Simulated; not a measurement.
# How long does r²SCAN take for CHBeGeO?

CHBeGeO has 5 atoms, and is taken here with a charge of +1 and with spin multiplicity 1. A run at the r²SCAN-D4/def2-SVP level (74 basis functions) took 2.7 s, on 2 threads of an Intel Xeon at 2.5 GHz (Skylake/Cascade Lake).

Neighbour distances: Ge–C 1.88 Å, C–O 1.34 Å, Be–O 1.35 Å, C–H 1.10 Å. Single points, computed with an electronic-structure code. Each run used 2 threads of an Intel Xeon at 2.5 GHz (Skylake/Cascade Lake).

| Method | Basis | Energy (hartree) | Wall time | Notes |
| --- | --- | --- | --- | --- |
| r²SCAN-D4 | def2-SVP (74 functions) | −2204.86057 | 2.7 s | no search from other starts |
| HF | STO-3G (34 functions) | −2177.71274 | 1.2 s |  |

No ratio is drawn from the two times, since the runs differ in settings.

The r²SCAN-D4/def2-SVP run was launched with `dft run input.yaml --threads 2 --pin off --max-ram 4350MiB --events-out events.jsonl --progress --plain --runs-dir runs`.

Each time is the wall time of a single run on a shared host, where other jobs can slow it. The program was a development build of December 2026, and later builds may differ in speed. Unless noted, its times include a search for a lower state from other starts. Results belong to these settings; their convergence is not shown here.
